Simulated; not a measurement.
# The cost of calculations on AlBH4O2

AlBH4O2 (SMILES B[O][AlH][OH]) has 8 atoms, and is taken here as neutral and with spin multiplicity 1. A run at the CCSD(T)/def2-TZVPP level (191 basis functions) finished in 45 s, on 2 threads of an Intel Xeon Platinum 8259CL (Cascade Lake).

Neighbour distances include: Al–O 1.68 Å, B–O 1.33 Å, Al–H 1.56 Å, O–H 0.96 Å. Single points, computed with an electronic-structure code. Each one ran with 2 threads of an Intel Xeon Platinum 8259CL (Cascade Lake).

| Method | Basis | Energy (hartree) | Correlation energy (hartree) | HOMO–LUMO gap (eV) | Dipole (D) | Wall time | Notes |
| --- | --- | --- | --- | --- | --- | --- | --- |
| LDA | def2-TZVPP (191 functions) | −417.91340 | – | 4.86 | – | 1.4 s |  |
| revPBE-D4 | def2-TZVPP (191 functions) | −420.24963 | – | 5.15 | – | 2.6 s |  |
| B97M-V | def2-TZVPP (191 functions) | −420.26498 | – | 5.76 | – | 10 s |  |
| r²SCAN-D4 | def2-TZVPP (191 functions) | −420.23812 | – | 5.82 | 0.85 | 6.0 s | also forces |
| BHLYP-D4 | def2-TZVPP (191 functions) | −420.28628 | – | 9.78 | – | 3.6 s |  |
| HSE06-D4 | def2-TZVPP (191 functions) | −420.02602 | – | 6.75 | – | 3.9 s |  |
| PBE0-D4 | def2-TZVPP (191 functions) | −420.04121 | – | 7.54 | – | 3.1 s |  |
| PBE-QIDH | def2-TZVPP (191 functions) | −419.93088 | – | – | – | 8.0 s | 8 frozen orbitals |
| MP2 | def2-QZVPP (361 functions) | −419.62010 | −0.70545 | – | – | 19 s | 8 frozen orbitals |
| RPA@PBE | def2-TZVPP (191 functions) | −419.91097 | −1.06038 | – | – | 11 s | 8 frozen orbitals |
| CCSD(T) | def2-TZVPP (191 functions) | −419.59795 | −0.69991 | – | – | 45 s | 8 frozen orbitals |

At the same numerical settings on the same kind of machine, PBE-QIDH/def2-TZVPP took about 5.5 times as long as LDA/def2-TZVPP, RPA@PBE/def2-TZVPP about 7.3 times and CCSD(T)/def2-TZVPP about 31 times. No ratio to LDA/def2-TZVPP is drawn for r²SCAN-D4/def2-TZVPP or MP2/def2-QZVPP, since the runs differ in settings.

The CCSD(T)/def2-TZVPP run was launched with `dft run in.yaml --threads 2 --pin off --events-out ev --progress --plain --max-ram 4352MiB`.

Each time is the wall time of a single run on a shared host, where other jobs can slow it. The program was a development build of December 2026, and later builds may differ in speed. Unless noted, its times include a search for a lower state from other starts. The results hold for the settings shown, and need not be converged.
